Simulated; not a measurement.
Mo3In3Te: results and run times by method

The system is a crystal of composition Mo3In3Te. A run at the r²SCAN level (7 atoms, 6×6×6 k mesh) took 65 s, on 1 thread of an Arm Neoverse V2. Every run below took under five minutes.

Cell: 7 atoms, space group R3m, edges of 5.334 Å, angles of 102.1°, 19.97 Å³ per atom. Single points with forces and stress, run with an electronic-structure code. Settings: a 6×6×6 k mesh; no spin polarisation. Each one ran with 1 thread of an Arm Neoverse V2.

Method  Basis        Gap (eV)  Pressure (GPa)  Largest force (eV/Å)  Wall time
PBE     PAW, 420 eV  none      0.1             0.034                 25 s
r²SCAN  PAW, 500 eV  none      −2.4            0.092                 65 s

No ratio is drawn from the two times, since the runs differ in settings.

The r²SCAN run was launched with:
    dft run input.yaml --threads 1 --pin off --max-ram 2560MiB --backend cpu --events-out ev --progress --plain --runs-dir out

Times are wall-clock times, each measured once on a host shared with other jobs, which makes it rough. The program was a development build of December 2026, and later builds may differ in speed. The results hold for the settings shown, and need not be converged.
